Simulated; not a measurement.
# CuAlGeH3F at 3 levels of theory: results, times and hardware

CuAlGeH3F has 7 atoms, and is taken here as neutral and with spin multiplicity 1. A run at the CCSD(T)/def2-SVP level (110 basis functions) needed 18 s, on 2 threads of an Intel Xeon Platinum 8488C (Sapphire Rapids). Every run below took under a minute.

Neighbour distances include: Cu–Ge 2.39 Å, Al–Ge 2.73 Å, Cu–Al 2.49 Å, Al–F 1.68 Å. Single points, run with an electronic-structure code. Each run used 2 threads of an Intel Xeon Platinum 8488C (Sapphire Rapids).
- MP2 (def2-TZVPP, 227 functions; 20 frozen orbitals): 11 s; energy −4058.98315 hartree, correlation energy −1.47446 hartree
- CCSD(T) (def2-SVP, 110 functions; 20 frozen orbitals): 18 s; energy −4057.69767 hartree, correlation energy −0.89810 hartree

No cost ratio is given, since the runs differ in settings.

Another geometry was used too. Neighbour distances include: Cu–Ge 2.41 Å, Al–Ge 2.63 Å, Cu–Al 2.42 Å, Al–F 1.66 Å. Single point, run with an electronic-structure code. Settings: def2-SVP (110 functions); no search from other starts. r²SCAN-D4 took 1.8 s on 2 threads of an Intel Xeon Platinum 8488C (Sapphire Rapids). Result: energy −4060.92808 hartree, HOMO–LUMO gap 2.96 eV.

The CCSD(T)/def2-SVP run was launched with `dft run input.yaml --threads 2 --pin off --max-ram 4350MiB --events-out events.jsonl --progress --plain --runs-dir runs`.

Each time is the wall time of a single run on a host shared with other jobs, which makes it rough. The program was a development build of December 2026, and later builds may differ in speed. Unless noted, its times include a search for a lower state from other starts. The results hold for the settings shown, and need not be converged.
